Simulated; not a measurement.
# What PBEsol and HSE06 cost for In32As32

The system is a supercell of composition In32As32. A run at the HSE06 level (64 atoms, 1×1×1 shifted k mesh) finished in 55 s, on one NVIDIA GB200 GPU and 8 threads of an Arm Neoverse V2. Every run below took under a minute.

Cell: 64 atoms, edges of 12.175 Å, angles of 90°, 28.20 Å³ per atom. Single point with forces, populations and analysis of states, run with an electronic-structure code. Settings: plane waves to 420 eV with PAW; a 1×1×1 shifted k mesh; no spin polarisation; symmetry off. HSE06 took 55 s on one NVIDIA GB200 GPU and 8 threads of an Arm Neoverse V2. Result: largest force 0.167 eV/Å.

At one k point in this cell, the results of HSE06 may be off.

Starting cell: 64 atoms, edges of 12.175 Å, angles of 90°, 28.20 Å³ per atom. Its atoms' positions may differ from those above. Relaxation of the atoms, computed with an electronic-structure code. Further output: populations. Settings: plane waves to 420 eV with PAW; a 1×1×1 shifted k mesh; no spin polarisation; symmetry off. PBEsol took 8.9 s on one NVIDIA GB200 GPU and 8 threads of an Arm Neoverse V2. Result: gap 0.24 eV.

The HSE06 run was launched with `dft run in.yaml --threads 8 --pin off --max-ram 118750MiB --runs-dir r --events-out ev --progress --plain --backend cuda --devices 0, --max-vram 170GiB`.

Times are wall-clock times, each measured once on a host shared with other jobs, which makes it rough. Other jobs may have used the GPU too. The program was a development build of December 2026, and later builds may differ in speed. Gaps lie between the cell's highest filled and lowest empty level on the k mesh. Results belong to these settings; their convergence is not shown here.
